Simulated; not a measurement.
# C3H3BCl2 at 3 levels of theory: results, times and hardware

C3H3BCl2 (SMILES ClB(Cl)C1C=C1) has 9 atoms, and is taken here as neutral and with spin multiplicity 1. A run at the CCSD(T)/def2-SVP level (107 basis functions) finished in 11 s, on 2 threads of an Intel Xeon at 2.7 GHz.

Neighbour distances: B–Cl 1.77 Å, C–C 1.30 to 1.54 Å, B–C 1.55 Å, C–H 1.09 to 1.11 Å. Single points, run with an electronic-structure code. Each run used 2 threads of an Intel Xeon at 2.7 GHz.
- MP2 (def2-TZVPP, 250 functions; 14 frozen orbitals): 11 s; energy −1060.04648 hartree, correlation energy −0.94717 hartree
- CCSD(T) (def2-SVP, 107 functions; 14 frozen orbitals): 11 s; energy −1059.45321 hartree, correlation energy −0.81638 hartree

No cost ratio is given, since the runs differ in settings.

Another geometry was used too. Neighbour distances: B–Cl 1.72 Å, C–C 1.29 to 1.52 Å, B–C 1.58 Å, C–H 1.06 to 1.09 Å. Single point, computed with an electronic-structure code. Settings: def2-SVP (107 functions); no search from other starts. r²SCAN-D4 took 1.9 s on 2 threads of an Intel Xeon at 2.7 GHz. Result: energy −1060.82538 hartree.

The CCSD(T)/def2-SVP run was launched with `dft run input.yaml --threads 2 --pin off --max-ram 4350MiB --events-out events.jsonl --progress --plain --runs-dir runs`.

Each time is the wall time of a single run on a shared host, where other jobs can slow it. The times of the program are those of a development build of December 2026. Unless noted, its times include a search for a lower state from other starts. The results hold for the settings shown, and need not be converged.
